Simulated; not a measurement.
# Timings for KSi64: PBE, HSE06 and more

The system is a supercell of composition KSi64. A run at the HSE06 level (65 atoms, 1×1×1 shifted k mesh) took 2.4 min, on one NVIDIA H100 GPU and 2 threads of an AMD EPYC 7R13 (Zen 3).

Cell: 65 atoms, edges of 10.866 Å, angles of 90°, 19.74 Å³ per atom. Single points with forces, populations and analysis of states, run with an electronic-structure code. Settings: a 1×1×1 shifted k mesh; spin-polarised; symmetry off. Each one ran with one NVIDIA H100 GPU and 2 threads of an AMD EPYC 7R13 (Zen 3).

| Method | Basis | Gap (eV) | Largest force (eV/Å) | Net moment (μB) | Wall time |
| --- | --- | --- | --- | --- | --- |
| LDA | PAW, 420 eV | 0.02 | 0.045 | 0.73 | 14 s |
| PBE | PAW, 420 eV | 0.04 | 0.057 | 0.98 | 16 s |
| r²SCAN | PAW, 500 eV | 0.07 | 0.106 | 0.98 | 48 s |
| HSE06 | PAW, 420 eV | – | 0.078 | – | 2.4 min |
| PBE0 | PAW, 420 eV | – | 0.081 | – | 2.6 min |

No ratio to PBE is drawn for r²SCAN, HSE06 or PBE0, because of different settings or searches for a lower state. At one k point in this cell, the results of HSE06 and PBE0 may be off.

The HSE06 run was launched with `dft run in.yaml --threads 2 --pin off --max-ram 30400MiB --runs-dir r --events-out ev --progress --plain --backend cuda --devices 0, --max-vram 18GiB`.

Each time is the wall time of a single run on a shared host, where other jobs can slow it. Other jobs may have used the GPU too. The times of the program are those of a development build of December 2026. With spin, its times can include a search for a lower state. Gaps lie between the cell's highest filled and lowest empty level on the k mesh. The results hold for the settings shown, and need not be converged.
